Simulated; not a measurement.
# GaNH: results and run times by method

GaNH has 3 atoms, and is taken here with a charge of +1 and with spin multiplicity 3, which need not be its ground state. A run at the CCSDT(Q)/cc-pVDZ level (46 basis functions) finished in 12 s, on 1 thread of an Arm Neoverse V2. Every run below took under a minute.

Neighbour distances: Ga–N 2.06 Å, N–H 1.03 Å. Single points, run with an electronic-structure code. Settings: cc-pVDZ (46 functions); unrestricted. Hardware for each run: 1 thread of an Arm Neoverse V2.

| Method | Energy (hartree) | Correlation energy (hartree) | Wall time | Notes |
| --- | --- | --- | --- | --- |
| PBE | −1979.44460 | – | 1.1 s |  |
| r²SCAN | −1979.75483 | – | 3.2 s | also forces |
| HF | −1977.95155 | – | 1.4 s |  |
| B3LYP | −1979.85482 | – | 1.4 s |  |
| PBE0 | −1979.48527 | – | 1.8 s | also forces |
| r²SCANh | −1979.74216 | – | 3.1 s |  |
| PBE-QIDH | −1979.06178 | – | 2.4 s | 15 frozen orbitals |
| RPA@PBE | −1978.20865 | −0.28913 | 1.6 s | 15 frozen orbitals |
| CCSD(T) | −1978.12682 | −0.17536 | 6.0 s | 15 frozen orbitals; density fitting; also forces |
| CCSDT(Q) | −1978.12806 | −0.17651 | 12 s | 15 frozen orbitals |

No ratio to PBE is drawn for the higher levels, because of different settings or searches for a lower state.

The CCSDT(Q) run was launched with `dft run in.yaml --threads 1 --pin off --events-out ev --progress --plain --max-ram 2393MiB`.

Each time is the wall time of a single run on a shared host, where other jobs can slow it. The program was a development build of December 2026, and later builds may differ in speed. Unless noted, its times include a search for a lower state from other starts. The results hold for the settings shown, and need not be converged.
